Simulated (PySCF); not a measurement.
# BNH3F3: results and run times by method

The system is BNH3F3 in a periodic box. A run at the G₀W₀@PBE0 level (8 atoms, 1×1×1 k mesh) finished in 38 s in PySCF, on 2 threads of an Intel Xeon at 2.7 GHz, building on an earlier run. Every run below took under a minute.

Cell: 8 atoms, edges of 12.000, 12.000 and 13.000 Å, angles of 90°. Single points, run with PySCF 2.14.0. Settings: Gaussian basis cc-pvdz (all-electron); a 1×1×1 k mesh; no spin polarisation; integrals read from an earlier run. Hardware for each run: 2 threads of an Intel Xeon at 2.7 GHz.

| Method | Gap (eV) | Correlation energy (eV/atom) | Wall time | Notes |
| --- | --- | --- | --- | --- |
| RPA@PBE | – | −4.152 | 40 s | 5 frozen bands; time includes a second solve with a finite-size correction |
| G₀W₀@PBE0 | 15.16 | – | 38 s | 5 frozen bands |

No cost ratio is given, because of a start from an earlier run. The 15.16 eV of G₀W₀@PBE0 is a quasiparticle gap; its starting point has 10.32 eV.

The G₀W₀@PBE0 run was launched with `OMP_NUM_THREADS=2 python -u run.py > log`.

Each time is the wall time of a single run on a shared host, where other jobs can slow it. Gaps lie between the cell's highest filled and lowest empty level on the k mesh. Results belong to these settings; their convergence is not shown here.
